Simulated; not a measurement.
# How long does HSE06 take for Mg31Te32?

The system is a supercell of composition Mg31Te32 with a charge of −2 per cell. A run at the HSE06 level (63 atoms, 1×1×1 shifted k mesh) finished in 41 s, on one NVIDIA GB200 GPU and 8 threads of an Arm Neoverse V2. Every run below took under a minute.

Cell: 63 atoms, edges of 12.878 Å, angles of 90°, 33.90 Å³ per atom. Single point with forces, populations and analysis of states, run with an electronic-structure code. Settings: plane waves to 420 eV with PAW; a 1×1×1 shifted k mesh; no spin polarisation; symmetry off. HSE06 took 41 s on one NVIDIA GB200 GPU and 8 threads of an Arm Neoverse V2. Result: gap 3.42 eV, largest force 0.143 eV/Å.

Starting cell: 63 atoms, edges of 12.878 Å, angles of 90°, 33.90 Å³ per atom. Its atoms' positions may differ from those above. Relaxation of the atoms, run with an electronic-structure code. Further output: populations. Settings: plane waves to 420 eV with PAW; a 1×1×1 shifted k mesh; no spin polarisation; symmetry off. PBEsol took 4.3 s on one NVIDIA GB200 GPU and 8 threads of an Arm Neoverse V2. Result: gap 2.59 eV.

The HSE06 run was launched with `dft run in.yaml --threads 8 --pin off --max-ram 118750MiB --runs-dir r --events-out ev --progress --plain --backend cuda --devices 0, --max-vram 170GiB`.

Each time is the wall time of a single run on a host shared with other jobs, which makes it rough. Other jobs may have used the GPU too. The times of the program are those of a development build of December 2026. Gaps lie between the cell's highest filled and lowest empty level on the k mesh. Results belong to these settings; their convergence is not shown here.
